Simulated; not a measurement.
Timings for MgB3H3O: HF and r²SCAN

MgB3H3O has 8 atoms, and is taken here as neutral and with spin multiplicity 1. A run at the r²SCAN-D4/def2-SVP level (89 basis functions) took 3.3 s, on 1 thread of an Arm Neoverse V1.

Neighbour distances: Mg–B 2.09 to 2.66 Å, B–O 1.27 to 1.67 Å, B–B 1.55 to 1.82 Å, B–H 1.18 to 1.21 Å. Single points, computed with an electronic-structure code. Hardware for each run: 1 thread of an Arm Neoverse V1.

Method     Basis                    Energy (hartree)  Wall time  Notes
r²SCAN-D4  def2-SVP (89 functions)  −351.31634        3.3 s      no search from other starts
HF         STO-3G (32 functions)    −345.74585        0.22 s

No ratio is drawn from the two times, since the runs differ in settings.

The r²SCAN-D4/def2-SVP run was launched with:
    dft run input.yaml --threads 1 --pin off --max-ram 2610MiB --events-out events.jsonl --progress --plain --runs-dir runs

Times are wall-clock times, each measured once on a host shared with other jobs, which makes it rough. The program was a development build of December 2026, and later builds may differ in speed. Unless noted, its times include a search for a lower state from other starts. Results belong to these settings; their convergence is not shown here.
